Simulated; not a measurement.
# The cost of calculations on CH7BOSi

CH7BOSi (SMILES OBC[SiH3]) has 11 atoms, and is taken here as neutral and with spin multiplicity 1. A run at the CCSD(T)/def2-TZVPP level (233 basis functions) needed 3.9 min, on 2 threads of an Intel Xeon Platinum 8259CL (Cascade Lake). Every run below took under five minutes.

Neighbour distances include: Si–C 1.88 Å, B–O 1.36 Å, B–C 1.55 Å, Si–H 1.49 Å. Single points, run with an electronic-structure code. Each one ran with 2 threads of an Intel Xeon Platinum 8259CL (Cascade Lake).

| Method | Basis | Energy (hartree) | Correlation energy (hartree) | HOMO–LUMO gap (eV) | Dipole (D) | Wall time | Notes |
| --- | --- | --- | --- | --- | --- | --- | --- |
| LDA | def2-TZVPP (233 functions) | −429.60031 | – | 5.83 | – | 1.9 s |  |
| BLYP-D4 | def2-TZVPP (233 functions) | −431.95699 | – | 6.09 | – | 2.9 s |  |
| B97M-V | def2-TZVPP (233 functions) | −431.91918 | – | 6.72 | – | 11 s |  |
| r²SCAN-D4 | def2-TZVPP (233 functions) | −431.89565 | – | 6.69 | 1.27 | 6.0 s | also forces |
| HSE06-D4 | def2-TZVPP (233 functions) | −431.70039 | – | 7.60 | – | 4.4 s |  |
| LC-ωPBE | def2-TZVPP (233 functions) | −431.82558 | – | 13.41 | – | 4.6 s |  |
| PBE0-D4 | def2-TZVPP (233 functions) | −431.71569 | – | 8.38 | – | 3.9 s |  |
| B2PLYP | def2-TZVPP (233 functions) | −431.76604 | – | – | – | 7.0 s | 8 frozen orbitals |
| MP2 | def2-QZVPP (451 functions) | −431.26110 | −0.69370 | – | – | 28 s | 8 frozen orbitals |
| RPA@PBE | def2-TZVPP (233 functions) | −431.61974 | −1.11574 | – | – | 7.0 s | 8 frozen orbitals |
| CCSD(T) | def2-TZVPP (233 functions) | −431.26893 | −0.71747 | – | – | 3.9 min | 8 frozen orbitals |

With matching settings and hardware, B2PLYP/def2-TZVPP took about 3.7 times as long as LDA/def2-TZVPP, RPA@PBE/def2-TZVPP about 3.7 times and CCSD(T)/def2-TZVPP about 120 times. No ratio to LDA/def2-TZVPP is drawn for r²SCAN-D4/def2-TZVPP or MP2/def2-QZVPP, since the runs differ in settings.

The CCSD(T)/def2-TZVPP run was launched with `dft run in.yaml --threads 2 --pin off --events-out ev --progress --plain --max-ram 4352MiB`.

Each time is the wall time of a single run on a host shared with other jobs, which makes it rough. The times of the program are those of a development build of December 2026. Unless noted, its times include a search for a lower state from other starts. The results hold for the settings shown, and need not be converged.
